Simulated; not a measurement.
# How long does CCSD(T) take for SiNH3OCl2F?

SiNH3OCl2F (SMILES [NH3+]O[Si](F)(Cl)Cl) has 9 atoms, and is taken here with a charge of +1 and with spin multiplicity 1. A run at the CCSD(T)/def2-SVP level (111 basis functions) took 7.5 s, on 2 threads of an Intel Xeon 6975P-C (Granite Rapids). Every run below took under ten seconds.

Neighbour distances include: Si–Cl 1.99 to 2.03 Å, Si–F 1.60 Å, Si–O 1.73 Å, N–O 1.38 Å. Single points, computed with an electronic-structure code. Each run used 2 threads of an Intel Xeon 6975P-C (Granite Rapids).

| Method | Basis | Energy (hartree) | Correlation energy (hartree) | HOMO–LUMO gap (eV) | Wall time | Notes |
| --- | --- | --- | --- | --- | --- | --- |
| PBE0 | def2-SVPD (168 functions) | −1440.20121 | – | 8.79 | 3.9 s | also forces |
| MP2 | def2-TZVPP (261 functions) | −1439.65621 | −1.18056 | – | 5.1 s | 18 frozen orbitals |
| CCSD(T) | def2-SVP (111 functions) | −1438.70862 | −0.95833 | – | 7.5 s | 18 frozen orbitals |

No ratio to PBE0/def2-SVPD is drawn for MP2/def2-TZVPP or CCSD(T)/def2-SVP, since the runs differ in settings.

Another geometry was used too. Neighbour distances include: Si–Cl 1.94 to 1.96 Å, Si–F 1.62 Å, Si–O 1.74 Å, N–O 1.39 Å. Single point, run with an electronic-structure code. Settings: def2-SVP (111 functions); no search from other starts. r²SCAN-D4 took 1.2 s on 2 threads of an Intel Xeon 6975P-C (Granite Rapids). Result: energy −1440.63435 hartree, HOMO–LUMO gap 6.78 eV.

The CCSD(T)/def2-SVP run was launched with `dft run input.yaml --threads 2 --pin off --max-ram 4350MiB --events-out events.jsonl --progress --plain --runs-dir runs`.

Times are wall-clock times, each measured once on a host shared with other jobs, which makes it rough. The program was a development build of December 2026, and later builds may differ in speed. Unless noted, its times include a search for a lower state from other starts. The results hold for the settings shown, and need not be converged.
